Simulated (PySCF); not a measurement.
# Timings for C6H12O: KT3 and PBE0

C6H12O (SMILES CC=C(C)OCC) has 19 atoms, and is taken here as neutral and with spin multiplicity 1. A TDDFT calculation at the PBE0/def2-SVPD level (239 basis functions) finished in 41 s in PySCF, on 1 thread of an Intel Xeon Platinum 8488C (Sapphire Rapids). Every run below took under a minute.

Neighbour distances: C–O 1.37 to 1.41 Å, C–C 1.33 to 1.52 Å, C–H 1.08 to 1.10 Å. TDDFT calculations with polarisability, computed with PySCF 2.14.0 (with in-house routines). Settings: density fitting.

| Method | Basis | Lowest singlet excitation (eV) | HOMO–LUMO gap (eV) | Wall time | Hardware | Notes |
| --- | --- | --- | --- | --- | --- | --- |
| KT3 | 6-31G (87 functions) | 6.79 | 5.32 | 12 s | 1 thread, AMD EPYC 9R45 (Zen 5) | 3 singlets and 2 triplets; also fields on a grid |
| PBE0 | def2-SVPD (239 functions) | 5.76 | 6.88 | 41 s | 1 thread, Intel Xeon Platinum 8488C (Sapphire Rapids) | 6 singlets and 2 triplets |

No cost ratio is given, since the runs differ in hardware and settings.

Times are wall-clock times, each measured once on a host shared with other jobs, which makes it rough. Results belong to these settings; their convergence is not shown here.
